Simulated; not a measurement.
# What PBE and CCSD(T) cost for Si2NH6

Si2NH6 has 9 atoms, and is taken here with a charge of −1 and with spin multiplicity 1. A run at the CCSD(T)/def2-TZVPPD level (235 basis functions) took 83 s, on 2 threads of an Arm Neoverse V2. Every run below took under five minutes.

Neighbour distances: Si–Si 2.38 Å, Si–N 2.07 Å, Si–H 1.52 to 1.54 Å, N–H 1.01 to 1.03 Å. Single points, run with an electronic-structure code. Settings: def2-TZVPPD (235 functions). Each run used 2 threads of an Arm Neoverse V2.
- PBE-D4: 2.9 s; energy −636.99876 hartree
- r²SCAN-D4: 5.5 s; energy −637.26975 hartree
- B3LYP-D4: 3.5 s; energy −637.42075 hartree
- PBE0-D4: 3.6 s; energy −637.05331 hartree, HOMO–LUMO gap 2.83 eV
- ωB97M-V: 14 s; energy −637.27488 hartree
- CCSD(T) (11 frozen orbitals): 83 s; energy −636.35235 hartree, correlation energy −0.57360 hartree

On like hardware and at like settings, r²SCAN-D4 took about 1.9 times as long as PBE-D4, ωB97M-V about 4.9 times and CCSD(T) about 29 times. The highest filled level lies above zero in at least one run, where the extra charge is then held only by the finite basis.

The CCSD(T) run was launched with `dft run in.yaml --threads 2 --pin off --events-out ev --progress --plain --max-ram 4352MiB`.

Times are wall-clock times, each measured once on a shared host, where other jobs can slow it. The times of the program are those of a development build of December 2026. Unless noted, its times include a search for a lower state from other starts. The results hold for the settings shown, and need not be converged.
